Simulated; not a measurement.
# C2H5BFP at 2 levels of theory: results, times and hardware

C2H5BFP has 10 atoms, and is taken here with a charge of +1 and with spin multiplicity 2. A run at the PBE0-D3(BJ)/def2-mTZVP level (113 basis functions) took 3.2 s, on 4 threads of an Arm Neoverse V1.

Neighbour distances include: B–P 1.92 Å, B–F 1.33 Å, C–C 1.33 Å, B–C 1.55 Å. Single point with forces, run with an electronic-structure code. Settings: def2-mTZVP (113 functions); unrestricted. PBE0-D3(BJ) took 3.2 s on 4 threads of an Arm Neoverse V1. Result: energy −544.67056 hartree.

Another geometry was used too. Neighbour distances include: B–P 1.77 Å, B–F 1.23 Å, C–C 1.23 Å, B–C 1.42 Å. The geometry need not be a minimum. Single point with forces, run with an electronic-structure code. Settings: def2-TZVP (191 functions); unrestricted. revPBE0 took 6.0 s on 4 threads of an Arm Neoverse V1. Result: energy −544.81189 hartree.

The PBE0-D3(BJ)/def2-mTZVP run was launched with `dft run in.yaml --threads 4 --pin off --events-out ev --progress --plain --max-ram 10444MiB`.

Each time is the wall time of a single run on a host shared with other jobs, which makes it rough. The times of the program are those of a development build of December 2026. Unless noted, its times include a search for a lower state from other starts. The results hold for the settings shown, and need not be converged.
